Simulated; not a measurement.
# The cost of calculations on CH5AlOSi

CH5AlOSi (SMILES [CH3][AlH][SiH]=O) has 9 atoms, and is taken here as neutral and with spin multiplicity 1. A run at the r²SCAN-D4/def2-SVP level (89 basis functions) took 1.5 s, on 2 threads of an Arm Neoverse V1. Every run below took under ten seconds.

Neighbour distances include: Al–Si 2.44 Å, Si–O 1.52 Å, Al–C 1.99 Å, Si–H 1.52 Å. Single points, run with an electronic-structure code. Each one ran with 2 threads of an Arm Neoverse V1.
- r²SCAN-D4 (def2-SVP, 89 functions; no search from other starts): 1.5 s; energy −647.85508 hartree
- HF (STO-3G, 33 functions): 0.12 s; energy −638.69260 hartree

No ratio is drawn from the two times, since the runs differ in settings.

The r²SCAN-D4/def2-SVP run was launched with `dft run input.yaml --threads 2 --pin off --max-ram 4350MiB --events-out events.jsonl --progress --plain --runs-dir runs`.

Times are wall-clock times, each measured once on a host shared with other jobs, which makes it rough. The program was a development build of December 2026, and later builds may differ in speed. Unless noted, its times include a search for a lower state from other starts. Results belong to these settings; their convergence is not shown here.
